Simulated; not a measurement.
# C5H5Al: results and run times by method

C5H5Al has 11 atoms, and is taken here with a charge of +1 and with spin multiplicity 2. A run at the PBE0-D4/def2-TZVP level (222 basis functions) finished in 4.9 s, on 4 threads of an Intel Xeon Platinum 8488C (Sapphire Rapids). Every run below took under ten seconds.

Neighbour distances: Al–C 2.36 Å, C–C 1.42 Å, C–H 1.09 Å. Single points, computed with an electronic-structure code. Settings: def2-TZVP (222 functions); unrestricted; no search from other starts. Each one ran with 4 threads of an Intel Xeon Platinum 8488C (Sapphire Rapids).

| Method | Energy (hartree) | Wall time | Notes |
| --- | --- | --- | --- |
| PBE-D4 | −435.36752 | 2.7 s | started from an earlier run |
| PBE0-D4 | −435.41085 | 4.9 s |  |
| r²SCANh-D4 | −435.60255 | 5.5 s | started from an earlier run |

No ratio to PBE-D4 is drawn for PBE0-D4 or r²SCANh-D4, because of different settings or a start from an earlier run.

The PBE0-D4 run was launched with `dft run in.yaml --threads 4 --pin off --events-out ev --progress --plain --max-ram 4787MiB`.

Times are wall-clock times, each measured once on a host shared with other jobs, which makes it rough. The times of the program are those of a development build of December 2026. Results belong to these settings; their convergence is not shown here.
